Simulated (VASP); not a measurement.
# Timings for BaSb7O12: PBE and r²SCAN

The system is a supercell of composition BaSb7O12. A run at the r²SCAN level (20 atoms, 3×3×3 k mesh) took 36 min in VASP, with 1 MPI rank on an Intel Xeon Platinum 8259CL (Cascade Lake).

Cell: 20 atoms, edges of 7.877 Å, angles of 60°, 17.28 Å³ per atom. Single points with forces, stress and populations, computed with VASP 6.6.1. Settings: plane waves to 520 eV with PAW (Ba_sv, O, Sb); a 3×3×3 k mesh; spin-polarised.
- PBE: 15 min with 1 MPI rank on an Intel Xeon; no gap, pressure 1.5 GPa, largest force 0.166 eV/Å, net moment 0.98 μB
- r²SCAN (also field gradients): 36 min with 1 MPI rank on an Intel Xeon Platinum 8259CL (Cascade Lake); no gap, pressure −2.7 GPa, largest force 0.477 eV/Å, net moment 1.00 μB

No ratio is drawn from the two times, since the runs differ in hardware and settings. The time of r²SCAN includes a first step with PBE, which took 10 min.

Each step of the r²SCAN run was launched with `mpirun -np 1 vasp_std > vasp.out`.

Times are wall-clock times, each measured once on a host shared with other jobs, which makes it rough. Results belong to these settings; their convergence is not shown here.
